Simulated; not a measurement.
# How long does r²SCAN take for HgCd5Se6?

The system is a crystal of composition HgCd5Se6. A run at the r²SCAN level (12 atoms, 12×12×2 k mesh) finished in 8.5 min, on 4 threads of an Arm Neoverse V1. Every run below took under ten minutes.

Cell: 12 atoms, space group P3m1, edges of 4.391, 4.391 and 21.501 Å, angles of 90°, 90° and 120°, 29.91 Å³ per atom. Single points with forces and stress, computed with an electronic-structure code. Settings: no spin polarisation. Each one ran with 4 threads of an Arm Neoverse V1.

| Method | Basis | k mesh | Gap (eV) | Pressure (GPa) | Largest force (eV/Å) | Wall time | Notes |
| --- | --- | --- | --- | --- | --- | --- | --- |
| PBE | PAW, 420 eV | 6×6×1 | 0.15 | 0.0 | 0.013 | 8.7 s |  |
| r²SCAN | PAW, 500 eV | 12×12×2 | 0.53 | −1.5 | 0.016 | 8.5 min | also bands on a path, DOS, populations and fields on a grid |

No cost ratio is given, since the runs differ in settings.

The r²SCAN run was launched with `dft run input.yaml --threads 4 --pin off --max-ram 8192MiB --backend cpu --events-out ev --progress --plain --runs-dir out`.

Times are wall-clock times, each measured once on a shared host, where other jobs can slow it. The program was a development build of December 2026, and later builds may differ in speed. Gaps are read on the k mesh, which can miss the band edges. The results hold for the settings shown, and need not be converged.
